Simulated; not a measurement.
# How long does CCSD(T) take for C12H10F2Si?

C12H10F2Si (SMILES F[Si](F)(c1ccccc1)c1ccccc1) has 25 atoms, and is taken here as neutral and with spin multiplicity 1. A run at the CCSD(T)/def2-TZVPP level (616 basis functions) took 97 s, on one NVIDIA H100 GPU and 11 threads of an AMD EPYC 7R13 (Zen 3).

Neighbour distances: Si–F 1.59 Å, Si–C 1.85 Å, C–C 1.39 to 1.40 Å, C–H 1.08 to 1.09 Å. Single points, run with an electronic-structure code. Each run used one NVIDIA H100 GPU and 11 threads of an AMD EPYC 7R13 (Zen 3).

| Method | Basis | Energy (hartree) | Correlation energy (hartree) | HOMO–LUMO gap (eV) | Dipole (D) | Wall time | Notes |
| --- | --- | --- | --- | --- | --- | --- | --- |
| LDA | def2-TZVPP (616 functions) | −946.22633 | – | 4.67 | – | 13 s |  |
| BLYP-D4 | def2-TZVPP (616 functions) | −952.75774 | – | 4.69 | – | 11 s |  |
| B97M-V | def2-TZVPP (616 functions) | −952.80080 | – | 5.06 | – | 15 s |  |
| r²SCAN-D4 | def2-TZVPP (616 functions) | −952.54332 | – | 5.05 | 2.74 | 13 s | also forces |
| BHLYP-D4 | def2-TZVPP (616 functions) | −952.59683 | – | 8.35 | – | 7.0 s |  |
| HSE06-D4 | def2-TZVPP (616 functions) | −952.02141 | – | 5.79 | – | 12 s |  |
| PBE0-D4 | def2-TZVPP (616 functions) | −952.06381 | – | 6.56 | – | 12 s |  |
| B2PLYP | def2-TZVPP (616 functions) | −952.27951 | – | – | – | 7.0 s | 19 frozen orbitals |
| MP2 | def2-QZVPP (1168 functions) | −951.18809 | −2.65936 | – | – | 14 s | 19 frozen orbitals |
| RPA@PBE | def2-TZVPP (616 functions) | −952.22241 | −3.87140 | – | – | 5.5 s | 19 frozen orbitals |
| CCSD(T) | def2-TZVPP (616 functions) | −951.13736 | −2.64593 | – | – | 97 s | 19 frozen orbitals |

No ratio to LDA/def2-TZVPP is drawn for the higher levels, because of different settings or a GPU on a shared host.

The CCSD(T)/def2-TZVPP run was launched with `dft run in.yaml --threads 11 --pin off --events-out ev --progress --plain --max-ram 174080MiB --backend cuda --devices 0, --max-vram 75GiB`.

Times are wall-clock times, each measured once on a shared host, where other jobs can slow it. The program was a development build of December 2026, and later builds may differ in speed. Unless noted, its times include a search for a lower state from other starts. The results hold for the settings shown, and need not be converged.
